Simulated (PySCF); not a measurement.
How long does B3LYP take for C2H8O2Si?

C2H8O2Si (SMILES CCO[SiH2]O) has 13 atoms, and is taken here as neutral and with spin multiplicity 1. An NMR calculation at the B3LYP/pcSseg-2 level (299 basis functions) took 30 s in PySCF, on 1 thread of an Arm Neoverse V2. Every run below took under a minute.

Neighbour distances include: Si–O 1.65 to 1.66 Å, C–O 1.41 Å, C–C 1.51 Å, Si–H 1.49 to 1.50 Å. NMR calculations, computed with PySCF 2.14.0 (with in-house routines). Settings: pcSseg-2 (299 functions); density fitting. Each run used 1 thread of an Arm Neoverse V2.

Method  Mean C shielding (ppm)  Mean H shielding (ppm)  HOMO–LUMO gap (eV)  Wall time
BLYP    132.3                   28.46                   5.98                40 s
PBE     137.4                   28.24                   6.02                42 s
B3LYP   137.6                   28.55                   7.84                30 s
PBE0    143.5                   28.41                   8.35                40 s
WP04    129.6                   28.99                   8.06                41 s

At the same numerical settings on the same kind of machine, PBE0 took about as long as PBE. No ratio to PBE is drawn for B3LYP, because of possibly different loads on the hosts.

Times are wall-clock times, each measured once on a shared host, where other jobs can slow it. The results hold for the settings shown, and need not be converged.
